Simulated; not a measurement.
W17CuSe36 at 4 levels of theory: results, times and hardware

The system is a supercell of composition W17CuSe36. A run at the HSE06 level (54 atoms, 1×1×1 shifted k mesh) needed 2.7 min, on one NVIDIA H100 GPU and 2 threads of an AMD EPYC 7R13 (Zen 3), building on an earlier run. Every run below took under five minutes.

Cell: 54 atoms, edges of 9.750, 9.750 and 12.826 Å, angles of 90°, 90° and 120°, 19.55 Å³ per atom. Single points with forces, run with an electronic-structure code. Settings: a 1×1×1 shifted k mesh; spin-polarised; total moment held. Each one ran with one NVIDIA H100 GPU and 2 threads of an AMD EPYC 7R13 (Zen 3).

Method  Basis                         Gap (eV)  Largest force (eV/Å)  Net moment (μB)  Wall time  Notes
LDA     PAW (an earlier set), 420 eV  none      0.501                 3.00             18 s
PBE     PAW (an earlier set), 550 eV  0.09      0.021                 3.00             12 s
r²SCAN  PAW (an earlier set), 500 eV  0.29      0.412                 3.00             19 s
HSE06   PAW (an earlier set), 420 eV  –         0.596                 –                2.7 min    started from an earlier run; also populations, field gradients and analysis of states

No ratio to PBE is drawn for r²SCAN or HSE06, since the runs differ in settings. At one k point in this cell, the results of HSE06 may be off.

Each time is the wall time of a single run on a host shared with other jobs, which makes it rough. Other jobs may have used the GPU too. The times of the program are those of a development build of December 2026. With spin, its times can include a search for a lower state. Gaps lie between the cell's highest filled and lowest empty level on the k mesh. The 1×1×1 mesh is coarse, and a denser one would cost more. Results belong to these settings; their convergence is not shown here.
